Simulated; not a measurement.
What PBE and HSE06 cost for CdSi47C48

The system is a supercell of composition CdSi47C48. A run at the HSE06 level (96 atoms, 1×1×1 shifted k mesh) took 2.1 min, on 8 threads of an Intel Xeon 6975P-C (Granite Rapids), building on an earlier run. Every run below took under five minutes.

Cell: 96 atoms, edges of 10.718, 10.718 and 10.129 Å, angles of 90°, 90° and 120°, 10.50 Å³ per atom. Single points with forces, computed with an electronic-structure code. Settings: no spin polarisation. Each one ran with 8 threads of an Intel Xeon 6975P-C (Granite Rapids).

Method  Basis                         k mesh         Gap (eV)  Largest force (eV/Å)  Wall time  Notes
PBE     PAW (an earlier set), 420 eV  2×2×2 shifted  0.06      0.247                 20 s       started from an earlier run; also populations and analysis of states
r²SCAN  PAW (an earlier set), 500 eV  1×1×1 shifted  0.12      0.074                 14 s
HSE06   PAW (an earlier set), 420 eV  1×1×1 shifted  –         0.133                 2.1 min    started from an earlier run; also populations and analysis of states

No ratio to PBE is drawn for r²SCAN or HSE06, since the runs differ in settings. At one k point in this cell, the results of HSE06 may be off.

The HSE06 run was launched with:
    dft run input.yaml --threads 8 --pin off --max-ram 19783MiB --backend cpu --events-out ev --progress --plain --runs-dir out

Each time is the wall time of a single run on a shared host, where other jobs can slow it. The times of the program are those of a development build of December 2026. Gaps lie between the cell's highest filled and lowest empty level on the k mesh. Results belong to these settings; their convergence is not shown here.
